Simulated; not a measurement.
# The cost of calculations on C4H9AlClN

C4H9AlClN (SMILES [Cl][AlH][N]1CCCC1) has 16 atoms, and is taken here as neutral and with spin multiplicity 3, which need not be its ground state. A run at the PBE0/def2-SVPD level (223 basis functions) finished in 14 s, on 2 threads of an Intel Xeon 6975P-C (Granite Rapids). Every run below took under a minute.

Neighbour distances include: Al–Cl 2.11 Å, Al–N 1.77 Å, C–N 1.45 Å, C–C 1.54 Å. Single point, run with an electronic-structure code. Settings: def2-SVPD (223 functions); unrestricted. PBE0 took 14 s on 2 threads of an Intel Xeon 6975P-C (Granite Rapids). Result: energy −914.28636 hartree.

Another geometry was used too. Neighbour distances include: Al–Cl 2.02 Å, Al–N 1.79 Å, C–N 1.45 Å, C–C 1.54 Å. Single point, run with an electronic-structure code. Settings: def2-SVP (151 functions); unrestricted; no search from other starts. r²SCAN-D4 took 4.2 s on 2 threads of an Intel Xeon 6975P-C (Granite Rapids). Result: energy −914.59411 hartree.

The PBE0/def2-SVPD run was launched with `dft run input.yaml --threads 2 --pin off --max-ram 5220MiB --events-out events.jsonl --progress --plain --runs-dir runs`.

Times are wall-clock times, each measured once on a host shared with other jobs, which makes it rough. The program was a development build of December 2026, and later builds may differ in speed. Unless noted, its times include a search for a lower state from other starts. Results belong to these settings; their convergence is not shown here.
